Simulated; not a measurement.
# C4H6OSSi at 3 levels of theory: results, times and hardware

C4H6OSSi (SMILES [SiH3]c1occc1S) has 13 atoms, and is taken here as neutral and with spin multiplicity 1. A run at the CCSD(T)/def2-SVP level (136 basis functions) needed 14 s, on 2 threads of an Intel Xeon 6975P-C (Granite Rapids). Every run below took under a minute.

Neighbour distances include: C–S 1.78 Å, Si–C 1.88 Å, C–O 1.35 to 1.37 Å, C–C 1.36 to 1.44 Å. Single points, computed with an electronic-structure code. Each run used 2 threads of an Intel Xeon 6975P-C (Granite Rapids).

| Method | Basis | Energy (hartree) | Correlation energy (hartree) | Wall time | Notes |
| --- | --- | --- | --- | --- | --- |
| MP2 | def2-TZVPP (323 functions) | −917.52655 | −1.16425 | 12 s | 15 frozen orbitals |
| CCSD(T) | def2-SVP (136 functions) | −916.88967 | −1.02860 | 14 s | 15 frozen orbitals |

No ratio is drawn from the two times, since the runs differ in settings.

Another geometry was used too. Neighbour distances include: C–S 1.75 Å, Si–C 1.87 Å, C–O 1.34 to 1.36 Å, C–C 1.36 to 1.42 Å. Single point, run with an electronic-structure code. Settings: def2-SVP (136 functions); no search from other starts. r²SCAN-D4 took 1.9 s on 2 threads of an Intel Xeon 6975P-C (Granite Rapids). Result: energy −918.34181 hartree, HOMO–LUMO gap 4.43 eV.

The CCSD(T)/def2-SVP run was launched with `dft run input.yaml --threads 2 --pin off --max-ram 5220MiB --events-out events.jsonl --progress --plain --runs-dir runs`.

Each time is the wall time of a single run on a shared host, where other jobs can slow it. The times of the program are those of a development build of December 2026. Unless noted, its times include a search for a lower state from other starts. The results hold for the settings shown, and need not be converged.
